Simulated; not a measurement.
C3Ti3 at 5 levels of theory: results, times and hardware

C3Ti3 has 6 atoms, and is taken here as neutral and with spin multiplicity 1. A run at the PBE-QIDH/def2-TZVP level (228 basis functions) needed 26 s, on 4 threads of an Arm Neoverse V1, building on an earlier run. Every run below took under a minute.

Neighbour distances: Ti–Ti 2.32 to 3.57 Å, Ti–C 1.84 to 2.90 Å, C–C 1.51 to 1.57 Å. Single points, computed with an electronic-structure code. Settings: def2-TZVP (228 functions); no search from other starts; started from an earlier run. Each one ran with 4 threads of an Arm Neoverse V1.

Method     Energy (hartree)  HOMO–LUMO gap (eV)  Dipole (D)  Wall time  Notes
PBE-D4     −2661.72654       0.25                3.69        7.5 s      also forces
r²SCAN-D4  −2662.32041       0.41                –           14 s
BHLYP-D4   −2662.17485       3.16                –           34 s
PBE0-D4    −2661.69553       1.69                –           16 s
PBE-QIDH   −2661.27625       –                   –           26 s       18 frozen orbitals

No ratio to PBE-D4 is drawn for the higher levels, since the runs differ in settings.

The PBE-QIDH run was launched with:
    dft run in.yaml --threads 4 --pin off --events-out ev --progress --plain --max-ram 4787MiB

Each time is the wall time of a single run on a host shared with other jobs, which makes it rough. The program was a development build of December 2026, and later builds may differ in speed. Results belong to these settings; their convergence is not shown here.
